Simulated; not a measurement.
# How long does CCSD(T) take for C2H4Li?

C2H4Li has 7 atoms, and is taken here with a charge of +1 and with spin multiplicity 1. A run at the CCSD(T)/def2-TZVPP level (137 basis functions) took 5.1 s, on 2 threads of an Intel Xeon Platinum 8488C (Sapphire Rapids). Every run below took under ten seconds.

Neighbour distances: C–C 1.20 Å, Li–C 2.28 Å, C–H 1.07 Å, H–H 0.75 Å. No bond of normal length joins C2H2Li and H2, which come within 2.02 Å. Single points, computed with an electronic-structure code. Hardware for each run: 2 threads of an Intel Xeon Platinum 8488C (Sapphire Rapids).
- PBE0 (def2-TZVPD, 127 functions; also forces): 1.2 s; energy −85.73016 hartree, HOMO–LUMO gap 8.29 eV
- CCSD(T) (def2-TZVPP, 137 functions; 2 frozen orbitals): 5.1 s; energy −85.67197 hartree, correlation energy −0.41037 hartree

No ratio is drawn from the two times, since the runs differ in settings.

The CCSD(T)/def2-TZVPP run was launched with `dft run input.yaml --threads 2 --pin off --max-ram 4350MiB --events-out events.jsonl --progress --plain --runs-dir runs`.

Times are wall-clock times, each measured once on a host shared with other jobs, which makes it rough. The times of the program are those of a development build of December 2026. Unless noted, its times include a search for a lower state from other starts. The results hold for the settings shown, and need not be converged.
